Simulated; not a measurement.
The cost of calculations on MgSi7O16

The system is a supercell of composition MgSi7O16 with a charge of −1 per cell. A run at the HSE06 level (24 atoms, 1×1×1 shifted k mesh) needed 37 s, on 8 threads of an Arm Neoverse V1, building on an earlier run. Every run below took under a minute.

Cell: 24 atoms, edges of 8.726, 8.726 and 7.186 Å, angles of 65.7°, 65.7° and 48.6°, 15.27 Å³ per atom. Single points with forces, run with an electronic-structure code. Settings: a 1×1×1 shifted k mesh; spin-polarised; total moment held. Each run used 8 threads of an Arm Neoverse V1.

Method  Basis                         Gap (eV)  Largest force (eV/Å)  Net moment (μB)  Wall time  Notes
LDA     PAW (an earlier set), 420 eV  0.16      0.486                 1.00             5.9 s
PBE     PAW (an earlier set), 550 eV  0.19      0.016                 1.00             6.0 s
r²SCAN  PAW (an earlier set), 500 eV  0.23      0.383                 1.00             15 s
HSE06   PAW (an earlier set), 420 eV  0.66      0.456                 1.00             37 s       started from an earlier run; also populations, field gradients and analysis of states

No ratio to PBE is drawn for r²SCAN or HSE06, since the runs differ in settings. The gap is 0.50 eV wider with HSE06 than with LDA. At one k point in this cell, the results of HSE06 may be off.

The HSE06 run was launched with:
    dft run input.yaml --threads 8 --pin off --max-ram 19783MiB --backend cpu --events-out ev --progress --plain --runs-dir out

Times are wall-clock times, each measured once on a shared host, where other jobs can slow it. The program was a development build of December 2026, and later builds may differ in speed. With spin, its times can include a search for a lower state. Gaps lie between the cell's highest filled and lowest empty level on the k mesh. The 1×1×1 mesh is coarse, and a denser one would cost more. The results hold for the settings shown, and need not be converged.
